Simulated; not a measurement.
# Li63YO32 at 2 levels of theory: results, times and hardware

The system is a supercell of composition Li63YO32 with a charge of +2 per cell. A run at the HSE06 level (96 atoms, 1×1×1 shifted k mesh) needed 12 s, on one NVIDIA GB200 GPU and 8 threads of an Arm Neoverse V2. Every run below took under a minute.

Cell: 96 atoms, edges of 9.160 Å, angles of 90°, 8.01 Å³ per atom. Single point with forces, populations and analysis of states, computed with an electronic-structure code. Settings: plane waves to 420 eV with PAW; a 1×1×1 shifted k mesh; no spin polarisation; symmetry off. HSE06 took 12 s on one NVIDIA GB200 GPU and 8 threads of an Arm Neoverse V2. Result: gap 6.66 eV, largest force 0.094 eV/Å.

Starting cell: 96 atoms, edges of 9.160 Å, angles of 90°, 8.01 Å³ per atom. Its atoms' positions may differ from those above. Relaxation of the atoms, computed with an electronic-structure code. Further output: populations. Settings: plane waves to 420 eV with PAW; a 1×1×1 shifted k mesh; no spin polarisation; symmetry off. PBEsol took 3.9 s on one NVIDIA GB200 GPU and 8 threads of an Arm Neoverse V2. Result: gap 4.96 eV.

The HSE06 run was launched with `dft run in.yaml --threads 8 --pin off --max-ram 118750MiB --runs-dir r --events-out ev --progress --plain --backend cuda --devices 0, --max-vram 170GiB`.

Each time is the wall time of a single run on a host shared with other jobs, which makes it rough. Other jobs may have used the GPU too. The program was a development build of December 2026, and later builds may differ in speed. Gaps lie between the cell's highest filled and lowest empty level on the k mesh. Results belong to these settings; their convergence is not shown here.
